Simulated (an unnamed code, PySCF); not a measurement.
# The cost of calculations on C4H9BS2

C4H9BS2 (SMILES CCB1SCCS1) has 16 atoms, and is taken here as neutral and with spin multiplicity 1. A run at the CCSD(T)/def2-SVP level (151 basis functions) needed 27 s in the unnamed code, on 4 threads of an Arm Neoverse V2.

Neighbour distances include: C–S 1.83 Å, B–S 1.80 Å, C–C 1.51 to 1.52 Å, B–C 1.57 Å. Single points, run with the unnamed code. Each run used 4 threads of an Arm Neoverse V2.
- MP2 (def2-TZVPP, 365 functions; 15 frozen orbitals): 9.0 s; energy −977.75507 hartree, correlation energy −1.13818 hartree
- CCSD(T) (def2-SVP, 151 functions; 15 frozen orbitals): 27 s; energy −977.16908 hartree, correlation energy −1.02297 hartree

No cost ratio is given, since the runs differ in settings.

Another geometry was used too. Neighbour distances include: C–S 1.84 Å, B–S 1.79 Å, C–C 1.51 to 1.54 Å, B–C 1.58 Å. NMR calculation with field gradients, run with PySCF 2.14.0 (with in-house routines). Settings: pcSseg-1 (178 functions); density fitting; PBE0. Result: mean C shielding 157.5 ppm, mean H shielding 29.57 ppm, HOMO–LUMO gap 6.45 eV.

Another geometry was used too. Neighbour distances include: C–S 1.84 Å, B–S 1.79 Å, C–C 1.51 to 1.53 Å, B–C 1.58 Å. Single point, computed with the unnamed code. Settings: def2-SVP (151 functions); no search from other starts. r²SCAN-D4 took 2.0 s on 4 threads of an Arm Neoverse V2. Result: energy −978.60736 hartree.

The CCSD(T)/def2-SVP run was launched with `dft run input.yaml --threads 4 --pin off --max-ram 7830MiB --events-out events.jsonl --progress --plain --runs-dir runs`.

Each time is the wall time of a single run on a shared host, where other jobs can slow it. The unnamed code was a development build of December 2026, and later builds may differ in speed. Unless noted, its times include a search for a lower state from other starts. The results hold for the settings shown, and need not be converged.
